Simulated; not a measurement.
The cost of calculations on C2H5GeN

C2H5GeN (SMILES N=[C]1[CH2][GeH2]1) has 9 atoms, and is taken here as neutral and with spin multiplicity 1. A run at the CCSD(T)/def2-TZVPP level (211 basis functions) needed 1.9 min, on 2 threads of an AMD EPYC 7B13 (Zen 3).

Neighbour distances include: Ge–C 1.93 to 1.99 Å, C–N 1.25 Å, C–C 1.49 Å, Ge–H 1.53 Å. Single points, computed with an electronic-structure code. Each run used 2 threads of an AMD EPYC 7B13 (Zen 3).

Method      Basis                       Energy (hartree)  Correlation energy (hartree)  HOMO–LUMO gap (eV)  Dipole (D)  Wall time  Notes
LDA         def2-TZVPP (211 functions)  −2206.59742       –                             3.48                –           1.4 s
revPBE-D4   def2-TZVPP (211 functions)  −2210.76391       –                             3.62                –           2.1 s
B97M-V      def2-TZVPP (211 functions)  −2210.54445       –                             4.20                –           8.5 s
r²SCAN-D4   def2-TZVPP (211 functions)  −2210.85139       –                             4.00                2.19        5.0 s      also forces
HSE06-D4    def2-TZVPP (211 functions)  −2210.51292       –                             5.05                –           3.5 s
PBE0-D4     def2-TZVPP (211 functions)  −2210.52015       –                             5.83                –           3.2 s
r²SCANh-D4  def2-TZVPP (211 functions)  −2210.83519       –                             4.84                –           5.5 s
B2PLYP      def2-TZVPP (211 functions)  −2210.45173       –                             –                   –           6.0 s      12 frozen orbitals
MP2         def2-QZVPP (410 functions)  −2209.54566       −1.08507                      –                   –           26 s       12 frozen orbitals
RPA@PBE     def2-TZVPP (211 functions)  −2209.60934       −1.25538                      –                   –           5.5 s      12 frozen orbitals
CCSD(T)     def2-TZVPP (211 functions)  −2209.25909       −0.84635                      –                   –           1.9 min    12 frozen orbitals

At the same numerical settings on the same kind of machine, B2PLYP/def2-TZVPP took about 4.3 times as long as LDA/def2-TZVPP, RPA@PBE/def2-TZVPP about 3.9 times and CCSD(T)/def2-TZVPP about 80 times. No ratio to LDA/def2-TZVPP is drawn for r²SCAN-D4/def2-TZVPP or MP2/def2-QZVPP, since the runs differ in settings.

The CCSD(T)/def2-TZVPP run was launched with:
    dft run in.yaml --threads 2 --pin off --events-out ev --progress --plain --max-ram 4352MiB

Each time is the wall time of a single run on a host shared with other jobs, which makes it rough. The times of the program are those of a development build of December 2026. Unless noted, its times include a search for a lower state from other starts. Results belong to these settings; their convergence is not shown here.
